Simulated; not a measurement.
What r²SCANh and B2GP-PLYP cost for CH4BISi

CH4BISi has 8 atoms, and is taken here with a charge of −1 and with spin multiplicity 2. A run at the B2GP-PLYP/def2-TZVPD level (212 basis functions) took 58 s, on 2 threads of an Arm Neoverse V1. Every run below took under a minute.

Neighbour distances include: B–I 2.09 Å, Si–C 1.97 Å, B–Si 1.92 Å, B–C 1.51 Å. Single point, computed with an electronic-structure code. Settings: def2-TZVPD (212 functions); unrestricted; core potential. B2GP-PLYP (11 frozen orbitals) took 58 s on 2 threads of an Arm Neoverse V1. Result: energy −652.11096 hartree.

Another geometry was used too. Neighbour distances include: B–I 1.92 Å, Si–C 1.99 Å, B–Si 2.05 Å, B–C 1.33 Å. No bond of normal length joins CH3BISi and H, which come within 1.44 Å. The geometry need not be a minimum. Single point with forces, run with an electronic-structure code. Settings: def2-TZVP (173 functions); restricted open-shell; core potential. r²SCANh-D3(BJ)-ATM took 21 s on 2 threads of an Arm Neoverse V1. Result: energy −652.46355 hartree.

The B2GP-PLYP/def2-TZVPD run was launched with:
    dft run in.yaml --threads 2 --pin off --events-out ev --progress --plain --max-ram 4352MiB

Each time is the wall time of a single run on a host shared with other jobs, which makes it rough. The times of the program are those of a development build of December 2026. Unless noted, its times include a search for a lower state from other starts. The results hold for the settings shown, and need not be converged.
